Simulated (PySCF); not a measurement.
The cost of calculations on C4H3Cl3O2

C4H3Cl3O2 (SMILES COC(=C=O)C(Cl)(Cl)Cl) has 12 atoms, and is taken here as neutral and with spin multiplicity 1. A TDDFT calculation at the PBE0/def2-SVPD level (231 basis functions) took 39 s in PySCF, on 1 thread of an Intel Xeon Platinum 8375C (Ice Lake).

Neighbour distances: C–Cl 1.77 to 1.79 Å, C–O 1.16 to 1.42 Å, C–C 1.31 to 1.50 Å, C–H 1.09 Å. TDDFT calculations with polarisability, run with PySCF 2.14.0 (with in-house routines). Settings: density fitting. Each run used 1 thread of an Intel Xeon Platinum 8375C (Ice Lake).

Method  Basis                      Lowest singlet excitation (eV)  HOMO–LUMO gap (eV)  Wall time  Notes
PW91    STO-3G (60 functions)      2.97                            2.79                6.5 s      6 singlets and 5 triplets; continuum solvent, dimethylsulfoxide
PBE0    def2-SVPD (231 functions)  3.12                            5.11                39 s       6 singlets and 2 triplets
WP04    def2-SVPD (231 functions)  3.08                            4.03                29 s       1 singlet; Tamm–Dancoff

No ratio to PW91/STO-3G is drawn for PBE0/def2-SVPD or WP04/def2-SVPD, since the runs differ in settings.

Times are wall-clock times, each measured once on a host shared with other jobs, which makes it rough. The results hold for the settings shown, and need not be converged.
